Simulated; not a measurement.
# CH4AlBSi: results and run times by method

CH4AlBSi has 8 atoms, and is taken here as neutral and with spin multiplicity 1. A run at the CCSD(T)/def2-TZVPP level (202 basis functions) needed 42 s, on 2 threads of an Arm Neoverse V1. Every run below took under a minute.

Neighbour distances include: Al–Si 2.29 Å, Si–C 1.75 Å, Al–C 1.89 Å, Al–B 2.11 Å. Single points, computed with an electronic-structure code. Settings: def2-TZVPP (202 functions). Each run used 2 threads of an Arm Neoverse V1.

| Method | Energy (hartree) | Correlation energy (hartree) | HOMO–LUMO gap (eV) | Wall time | Notes |
| --- | --- | --- | --- | --- | --- |
| PBE-D4 | −596.82085 | – | – | 2.3 s |  |
| r²SCAN-D4 | −597.10206 | – | – | 5.0 s |  |
| B3LYP-D4 | −597.25776 | – | – | 3.0 s |  |
| PBE0-D4 | −596.87854 | – | 3.63 | 3.1 s |  |
| ωB97M-V | −597.12175 | – | – | 10 s |  |
| CCSD(T) | −596.15213 | −0.50805 | – | 42 s | 12 frozen orbitals |

With matching settings and hardware, r²SCAN-D4 took about 2.2 times as long as PBE-D4, ωB97M-V about 4.4 times and CCSD(T) about 18 times.

The CCSD(T) run was launched with `dft run in.yaml --threads 2 --pin off --events-out ev --progress --plain --max-ram 4352MiB`.

Each time is the wall time of a single run on a shared host, where other jobs can slow it. The program was a development build of December 2026, and later builds may differ in speed. Unless noted, its times include a search for a lower state from other starts. Results belong to these settings; their convergence is not shown here.
